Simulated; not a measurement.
# C3H9Ti at 3 levels of theory: results, times and hardware

C3H9Ti has 13 atoms, and is taken here with a charge of −1 and with spin multiplicity 1. A run at the PBE0-D4/def2-TZVPD level (240 basis functions) needed 4.0 s, on 4 threads of an Arm Neoverse V1. Every run below took under a minute.

Neighbour distances: Ti–C 2.07 Å, C–H 1.11 to 1.12 Å. Single points, run with an electronic-structure code. Settings: def2-TZVPD (240 functions); no search from other starts. Each run used 4 threads of an Arm Neoverse V1.

| Method | Energy (hartree) | HOMO–LUMO gap (eV) | Wall time | Notes |
| --- | --- | --- | --- | --- |
| PBE-D4 | −968.80997 | 0.76 | 3.3 s | started from an earlier run |
| BHLYP-D4 | −969.07196 | 3.31 | 12 s | started from an earlier run |
| PBE0-D4 | −968.83643 | 2.19 | 4.0 s |  |

No ratio to PBE-D4 is drawn for BHLYP-D4 or PBE0-D4, because of different settings or a start from an earlier run. The highest filled level lies above zero in at least one run, where the extra charge is then held only by the finite basis.

The PBE0-D4 run was launched with `dft run in.yaml --threads 4 --pin off --events-out ev --progress --plain --max-ram 4787MiB`.

Times are wall-clock times, each measured once on a host shared with other jobs, which makes it rough. The times of the program are those of a development build of December 2026. The results hold for the settings shown, and need not be converged.
